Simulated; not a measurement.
# What HF and r²SCAN cost for C2H2AlP

C2H2AlP (SMILES [CH2-][Al+][C]#P) has 6 atoms, and is taken here as neutral and with spin multiplicity 1. A run at the r²SCAN-D4/def2-SVP level (74 basis functions) needed 1.9 s, on 1 thread of an Arm Neoverse V1.

Neighbour distances: C–P 1.58 Å, Al–C 1.89 to 1.95 Å, C–H 1.11 Å. Single points, run with an electronic-structure code. Each run used 1 thread of an Arm Neoverse V1.
- r²SCAN-D4 (def2-SVP, 74 functions; no search from other starts): 1.9 s; energy −660.71397 hartree
- HF (STO-3G, 30 functions): 0.18 s; energy −651.66245 hartree

No ratio is drawn from the two times, since the runs differ in settings.

The r²SCAN-D4/def2-SVP run was launched with `dft run input.yaml --threads 1 --pin off --max-ram 2610MiB --events-out events.jsonl --progress --plain --runs-dir runs`.

Times are wall-clock times, each measured once on a host shared with other jobs, which makes it rough. The times of the program are those of a development build of December 2026. Unless noted, its times include a search for a lower state from other starts. Results belong to these settings; their convergence is not shown here.
